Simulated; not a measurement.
# C2HGeLi at 2 levels of theory: results, times and hardware

C2HGeLi has 5 atoms, and is taken here as neutral and with spin multiplicity 1. A run at the r²SCAN-D4/def2-SVP level (74 basis functions) finished in 2.7 s, on 1 thread of an Arm Neoverse V1. Every run below took under ten seconds.

Neighbour distances include: Ge–C 1.98 to 2.00 Å, Li–Ge 2.48 Å, C–C 1.32 Å, Li–C 2.24 Å. Single points, run with an electronic-structure code. Each run used 1 thread of an Arm Neoverse V1.
- r²SCAN-D4 (def2-SVP, 74 functions; no search from other starts): 2.7 s; energy −2160.83365 hartree
- HF (STO-3G, 34 functions): 0.24 s; energy −2134.30861 hartree

No ratio is drawn from the two times, since the runs differ in settings.

The r²SCAN-D4/def2-SVP run was launched with `dft run input.yaml --threads 1 --pin off --max-ram 2610MiB --events-out events.jsonl --progress --plain --runs-dir runs`.

Times are wall-clock times, each measured once on a shared host, where other jobs can slow it. The program was a development build of December 2026, and later builds may differ in speed. Unless noted, its times include a search for a lower state from other starts. The results hold for the settings shown, and need not be converged.
